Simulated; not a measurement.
# ZnBSi2H7: results and run times by method

ZnBSi2H7 has 11 atoms, and is taken here as neutral and with spin multiplicity 1. A run at the r²SCAN-D4/def2-SVP level (116 basis functions) needed 3.6 s, on 2 threads of an Arm Neoverse V1.

Neighbour distances: Zn–Si 2.50 Å, B–Si 1.97 to 1.99 Å, Si–H 1.47 to 1.52 Å, B–H 1.20 Å. Single points, computed with an electronic-structure code. Each one ran with 2 threads of an Arm Neoverse V1.

| Method | Basis | Energy (hartree) | Wall time | Notes |
| --- | --- | --- | --- | --- |
| r²SCAN-D4 | def2-SVP (116 functions) | −2386.83091 | 3.6 s | no search from other starts |
| HF | STO-3G (48 functions) | −2356.85978 | 1.2 s |  |

No ratio is drawn from the two times, since the runs differ in settings.

The r²SCAN-D4/def2-SVP run was launched with `dft run input.yaml --threads 2 --pin off --max-ram 4350MiB --events-out events.jsonl --progress --plain --runs-dir runs`.

Times are wall-clock times, each measured once on a shared host, where other jobs can slow it. The times of the program are those of a development build of December 2026. Unless noted, its times include a search for a lower state from other starts. The results hold for the settings shown, and need not be converged.
